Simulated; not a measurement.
# How long does B3LYP take for GeNH5ClF?

GeNH5ClF has 9 atoms, and is taken here as neutral and with spin multiplicity 1. A geometry optimisation at the B3LYP/def2-SVP level (103 basis functions) needed 16 s, on 2 threads of an Intel Xeon Platinum 8488C (Sapphire Rapids). Every run below took under a minute.

Neighbour distances at the start include: Ge–Cl 2.20 Å, Ge–N 1.89 Å, Ge–H 1.53 Å, F–H 0.93 Å. No bond of normal length joins GeNH4Cl and HF, which come within 2.25 Å. Geometry optimisation, run with an electronic-structure code. Settings: def2-SVP (103 functions). B3LYP took 16 s on 2 threads of an Intel Xeon Platinum 8488C (Sapphire Rapids). Result: energy −2694.39833 hartree, dipole 2.16 D.

Neighbour distances at the start include: Ge–Cl 2.18 Å, Ge–N 1.88 Å, Ge–H 1.53 Å, F–H 0.93 Å. No bond of normal length joins GeNH4Cl and HF, which come within 2.25 Å. Geometry optimisation, run with an electronic-structure code. Settings: def2-SVP (103 functions). PBE0 took 19 s on 2 threads of an Arm Neoverse V2. Result: energy −2693.76660 hartree, dipole 2.14 D.

The B3LYP run was launched with `dft run input.yaml --threads 2 --pin off --max-ram 3072MiB --backend cpu --events-out ev --progress --plain --runs-dir out`.

Each time is the wall time of a single run on a host shared with other jobs, which makes it rough. The times of the program are those of a development build of December 2026. Unless noted, its times include a search for a lower state from other starts. Results belong to these settings; their convergence is not shown here.
